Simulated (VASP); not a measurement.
# How long does r²SCAN take for Ru3Al4?

The system is a slab of composition Ru3Al4. A run at the r²SCAN level (7 atoms, 12×12×1 k mesh) finished in 16 min in VASP, with 1 MPI rank on an Intel Xeon Platinum 8488C (Sapphire Rapids).

Cell: 7 atoms, edges of 2.983, 2.983 and 23.948 Å, angles of 90°. Single points with forces, stress and fields on a grid, computed with VASP 6.6.1. Settings: a 12×12×1 k mesh; no spin polarisation.
- PBE (plane waves to 400 eV with PAW (Al, Ru_pv)): 3.1 min with 1 MPI rank on an Intel Xeon; no gap, largest force 1.536 eV/Å
- r²SCAN (plane waves to 520 eV with PAW (Al, Ru_pv)): 16 min with 1 MPI rank on an Intel Xeon Platinum 8488C (Sapphire Rapids); no gap, largest force 1.348 eV/Å

No ratio is drawn from the two times, since the runs differ in hardware and settings. The forces show that the atoms are well away from equilibrium. The time of r²SCAN includes a first step with PBE, which took 3.2 min.

The starting cell is the same as above. Relaxation of the atoms, run with VASP 6.6.1. Settings: plane waves to 520 eV with PAW (Al, Ru_pv); a 12×12×1 k mesh; no spin polarisation. r²SCAN took 82 min with 1 MPI rank on an Intel Xeon. Result: no gap.

The time of r²SCAN includes a first step with PBE, which took 2.3 min.

Each step of the r²SCAN (single point) run was launched with `mpirun -np 1 vasp_std > vasp.out`.

Each time is the wall time of a single run on a host shared with other jobs, which makes it rough. The results hold for the settings shown, and need not be converged.
